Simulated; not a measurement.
# The cost of calculations on C48H24ClMnN8

C48H24ClMnN8 has 82 atoms, and is taken here with a charge of −1 and with spin multiplicity 4, which need not be its ground state. A run at the PBE0-D4/def2-TZVP level (1962 basis functions) took 75 s, on one NVIDIA H100 GPU and 11 threads of an AMD EPYC 7R13 (Zen 3).

Neighbour distances include: Mn–Cl 2.28 Å, Mn–N 1.99 Å, C–N 1.32 to 1.38 Å, C–C 1.39 to 1.46 Å. Single points, computed with an electronic-structure code. Settings: def2-TZVP (1962 functions); unrestricted; no search from other starts; density fitting. Hardware for each run: one NVIDIA H100 GPU and 11 threads of an AMD EPYC 7R13 (Zen 3).

| Method | Energy (hartree) | Wall time | Notes |
| --- | --- | --- | --- |
| PBE-D4 | −3890.97648 | 29 s | started from an earlier run |
| r²SCAN-D4 | −3892.78666 | 30 s | started from an earlier run |
| PBE0-D4 | −3891.09425 | 75 s |  |

No ratio to PBE-D4 is drawn for r²SCAN-D4 or PBE0-D4, because of different settings or a start from an earlier run. ⟨S²⟩ of the unrestricted determinant reaches 4.71, against 3.75 for a pure spin state.

The PBE0-D4 run was launched with `dft run in.yaml --threads 11 --pin off --events-out ev --progress --plain --max-ram 110592MiB --backend cuda --devices 0, --max-vram 75GiB`.

Times are wall-clock times, each measured once on a shared host, where other jobs can slow it. The times of the program are those of a development build of December 2026. Results belong to these settings; their convergence is not shown here.
